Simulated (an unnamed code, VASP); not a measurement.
# How long does r²SCAN take for NaBeLuIrH3?

The system is an interface cell of composition NaBeLuIrH3. A relaxation of cell and atoms at the r²SCAN level (7 atoms, 5×5×3 shifted k mesh) needed 3.9 min in the unnamed code, on 2 threads of an AMD EPYC 9B14 (Zen 4), building on an earlier run.

Starting cell: 7 atoms, edges of 3.418, 3.510 and 6.159 Å, angles of 91.6°, 90.4° and 87.2°. Relaxation of cell and atoms, run with the unnamed code. Further output: DOS, populations and fields on a grid. Settings: plane waves to 500 eV with PAW; a 5×5×3 shifted k mesh; spin-polarised; started from an earlier run. r²SCAN took 3.9 min on 2 threads of an AMD EPYC 9B14 (Zen 4). Result: no gap.

The cell is the same as at the start above. Single point with forces and stress, computed with VASP 6.6.1. Settings: plane waves to 520 eV with PAW (Be, H, Ir, Lu, Na_pv); a 5×5×3 k mesh; no spin polarisation; LDA. Result: gap 0.34 eV, largest force 2.910 eV/Å.

The forces show that the atoms are well away from equilibrium.

The r²SCAN run was launched with `dft run input.yaml --threads 2 --pin off --max-ram 4096MiB --backend cpu --events-out ev --progress --plain --runs-dir out`.

Each time is the wall time of a single run on a host shared with other jobs, which makes it rough. The times of the unnamed code are those of a development build of December 2026. Gaps lie between the cell's highest filled and lowest empty level on the k mesh. The results hold for the settings shown, and need not be converged.
